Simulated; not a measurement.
# What PBE and HSE06 cost for Si16C15Sb

The system is a supercell of composition Si16C15Sb. A run at the HSE06 level (32 atoms, 1×1×1 shifted k mesh) finished in 29 s, on 8 threads of an Arm Neoverse V1, building on an earlier run. Every run below took under a minute.

Cell: 32 atoms, edges of 7.586 Å, angles of 109.5°, 10.50 Å³ per atom. Single points with forces, computed with an electronic-structure code. Settings: a 1×1×1 shifted k mesh; spin-polarised; total moment held. Each one ran with 8 threads of an Arm Neoverse V1.
- LDA (plane waves to 420 eV with PAW (an earlier set)): 3.0 s; gap 0.42 eV, largest force 0.109 eV/Å, net moment 1.00 μB
- PBE (plane waves to 550 eV with PAW (an earlier set)): 4.4 s; gap 0.71 eV, largest force 0.013 eV/Å, net moment 1.00 μB
- r²SCAN (plane waves to 500 eV with PAW (an earlier set)): 8.0 s; gap 1.19 eV, largest force 0.272 eV/Å, net moment 1.00 μB
- HSE06 (plane waves to 420 eV with PAW (an earlier set); started from an earlier run; also populations, field gradients and analysis of states): 29 s; largest force 0.174 eV/Å

No ratio to PBE is drawn for r²SCAN or HSE06, since the runs differ in settings. At one k point in this cell, the results of HSE06 may be off.

The HSE06 run was launched with `dft run input.yaml --threads 8 --pin off --max-ram 18841MiB --backend cpu --events-out ev --progress --plain --runs-dir out`.

Each time is the wall time of a single run on a host shared with other jobs, which makes it rough. The program was a development build of December 2026, and later builds may differ in speed. With spin, its times can include a search for a lower state. Gaps lie between the cell's highest filled and lowest empty level on the k mesh. The 1×1×1 mesh is coarse, and a denser one would cost more. The results hold for the settings shown, and need not be converged.
